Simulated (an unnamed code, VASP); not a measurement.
Si6C7 at 2 levels of theory: results, times and hardware

The system is a slab of composition Si6C7. A relaxation of the atoms at the r²SCAN level (13 atoms, 9×9×1 k mesh) took 4.9 min in the unnamed code, on 1 thread of an Intel Xeon Platinum 8488C (Sapphire Rapids).

Starting cell: 13 atoms, edges of 3.097, 3.097 and 28.139 Å, angles of 90°. Relaxation of the atoms, run with VASP 6.6.1. Settings: plane waves to 520 eV with PAW (C, Si); a 9×9×1 k mesh; no spin polarisation; PBE. Result: no gap.

Another structure of this composition, at the start: 13 atoms, edges of 3.080, 3.080 and 28.069 Å, angles of 90°. Relaxation of the atoms, run with the unnamed code. Settings: plane waves to 500 eV with PAW; a 9×9×1 k mesh; no spin polarisation. r²SCAN took 4.9 min on 1 thread of an Intel Xeon Platinum 8488C (Sapphire Rapids). Result: no gap.

The r²SCAN run was launched with:
    dft run input.yaml --threads 1 --pin off --max-ram 2560MiB --backend cpu --events-out ev --progress --plain --runs-dir out

Times are wall-clock times, each measured once on a host shared with other jobs, which makes it rough. The times of the unnamed code are those of a development build of December 2026. The results hold for the settings shown, and need not be converged.
